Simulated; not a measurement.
What PBE and PBE0-DH cost for C16H8ClCoN8

C16H8ClCoN8 has 34 atoms, and is taken here with a charge of +1 and with spin multiplicity 2. A run at the PBE0-DH/def2-mTZVP level (535 basis functions) needed 1.7 min, on one NVIDIA H100 GPU and 2 threads of an AMD EPYC 7R13 (Zen 3). Every run below took under five minutes.

Neighbour distances include: Co–Cl 2.18 Å, Co–N 1.90 Å, C–N 1.32 to 1.38 Å, C–C 1.37 to 1.45 Å. Single points, run with an electronic-structure code. Settings: unrestricted; no search from other starts; density fitting. Each run used one NVIDIA H100 GPU and 2 threads of an AMD EPYC 7R13 (Zen 3).

Method      Basis                       Energy (hartree)  Wall time  Notes
LDA         def2-TZVP (874 functions)   −2882.80616       25 s       started from an earlier run
PBE-D4      def2-TZVP (874 functions)   −2894.20553       24 s       started from an earlier run
r²SCAN-D4   def2-TZVP (874 functions)   −2895.20456       53 s       started from an earlier run
B3LYP-D4    def2-TZVP (874 functions)   −2895.88601       58 s       started from an earlier run
PBE0-D4     def2-TZVP (874 functions)   −2894.20803       66 s
r²SCANh-D4  def2-TZVP (874 functions)   −2895.10164       75 s       started from an earlier run
PBE0-DH     def2-mTZVP (535 functions)  −2893.86356       1.7 min    34 frozen orbitals; also forces

No ratio to PBE-D4/def2-TZVP is drawn for the higher levels, because of different settings or a start from an earlier run. ⟨S²⟩ of the unrestricted determinant reaches 1.32, against 0.75 for a pure spin state.

The PBE0-DH/def2-mTZVP run was launched with:
    dft run in.yaml --threads 2 --pin off --events-out ev --progress --plain --max-ram 32768MiB --backend cuda --devices 0, --max-vram 18GiB

Each time is the wall time of a single run on a host shared with other jobs, which makes it rough. Other jobs may have used the GPU too. The times of the program are those of a development build of December 2026. The results hold for the settings shown, and need not be converged.
